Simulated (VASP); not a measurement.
# The cost of calculations on MgGa

The system is a crystal of composition MgGa. A run at the HSE06 level (2 atoms, 4×4×4 k mesh) needed 3.7 min in VASP, with 1 MPI rank on an AMD EPYC 7R43 (Zen 3). Every run below took under five minutes.

Cell: 2 atoms, space group Fm-3m, edges of 3.996 Å, angles of 60°, 22.56 Å³ per atom. Single points, run with VASP 6.6.1. Settings: no spin polarisation.
- LDA (plane waves to 600 eV with PAW (Ga_d, Mg); 6×6×6 mesh; also fields on a grid): 15 s with 1 MPI rank on an AMD EPYC 7R13 (Zen 3); no gap, pressure −3.0 GPa
- PBE (plane waves to 600 eV with PAW (Ga_d, Mg); 4×4×4 mesh): 4.0 s with 1 MPI rank on an Intel Xeon 6975P-C (Granite Rapids); no gap, pressure −0.3 GPa
- r²SCAN (plane waves to 660 eV with PAW (Ga_d, Mg); 6×6×6 mesh): 57 s with 1 MPI rank on an AMD EPYC 7R13 (Zen 3); no gap, pressure −1.1 GPa

No ratio to PBE is drawn for r²SCAN, since the runs differ in hardware and settings. The time of r²SCAN includes a first step with PBE, which took 10 s. A busy host probably lengthened the run of r²SCAN.

Another cell: 2 atoms, space group Fm-3m, edges of 3.437 Å, angles of 60°, 14.36 Å³ per atom. Single point, computed with VASP 6.6.1. Settings: plane waves to 520 eV with PAW (Ga_d, Mg); a 4×4×4 k mesh; no spin polarisation. HSE06 took 3.7 min with 1 MPI rank on an AMD EPYC 7R43 (Zen 3). Result: no gap, pressure 43.7 GPa.

The time of HSE06 includes a first step with PBE, which took 4.2 s.

Each step of the HSE06 run was launched with `mpirun -np 1 vasp_std > vasp.out`.

Each time is the wall time of a single run on a shared host, where other jobs can slow it. The 4×4×4 mesh is coarse, and a denser one would cost more. The results hold for the settings shown, and need not be converged.
